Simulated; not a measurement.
# Timings for C4H10Si2: HF and r²SCAN

C4H10Si2 has 16 atoms, and is taken here as neutral and with spin multiplicity 1. A run at the r²SCAN-D4/def2-SVP level (142 basis functions) needed 1.7 s, on 4 threads of an Arm Neoverse V1. Every run below took under ten seconds.

Neighbour distances include: Si–Si 2.77 Å, Si–C 1.92 to 1.93 Å, C–C 1.32 to 1.47 Å, Si–H 1.46 to 1.47 Å. Single points, computed with an electronic-structure code. Hardware for each run: 4 threads of an Arm Neoverse V1.

| Method | Basis | Energy (hartree) | Wall time | Notes |
| --- | --- | --- | --- | --- |
| r²SCAN-D4 | def2-SVP (142 functions) | −736.94618 | 1.7 s | no search from other starts |
| HF | STO-3G (48 functions) | −726.63549 | 0.18 s |  |

No cost ratio is given, since the runs differ in settings.

The r²SCAN-D4/def2-SVP run was launched with `dft run input.yaml --threads 4 --pin off --max-ram 7830MiB --events-out events.jsonl --progress --plain --runs-dir runs`.

Each time is the wall time of a single run on a host shared with other jobs, which makes it rough. The program was a development build of December 2026, and later builds may differ in speed. Unless noted, its times include a search for a lower state from other starts. The results hold for the settings shown, and need not be converged.
